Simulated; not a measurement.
# The cost of calculations on TaNH3ClF4

TaNH3ClF4 has 10 atoms, and is taken here as neutral and with spin multiplicity 1. A geometry optimisation at the PBE0/def2-SVP level (135 basis functions) finished in 36 s, on 4 threads of an Arm Neoverse V1.

Neighbour distances at the start: Ta–Cl 2.31 Å, Ta–F 1.84 to 1.91 Å, N–H 1.01 to 1.03 Å. No bond of normal length joins TaClF4 and NH3, which come within 2.13 Å. Geometry optimisation, computed with an electronic-structure code. Settings: def2-SVP (135 functions); core potential. PBE0 took 36 s on 4 threads of an Arm Neoverse V1. Result: energy −972.42479 hartree, dipole 5.15 D.

Neighbour distances at the start: Ta–Cl 2.44 Å, Ta–F 1.86 to 1.89 Å, N–H 1.02 to 1.04 Å. No bond of normal length joins TaClF4 and NH3, which come within 2.57 Å. Geometry optimisation, computed with an electronic-structure code. Settings: def2-SVP (135 functions); core potential. PBE took 27 s on 4 threads of an Arm Neoverse V1. Result: energy −972.44484 hartree, dipole 5.03 D.

The PBE0 run was launched with `dft run input.yaml --threads 4 --pin off --max-ram 5120MiB --backend cpu --events-out ev --progress --plain --runs-dir out`.

Times are wall-clock times, each measured once on a shared host, where other jobs can slow it. The times of the program are those of a development build of December 2026. Unless noted, its times include a search for a lower state from other starts. Results belong to these settings; their convergence is not shown here.
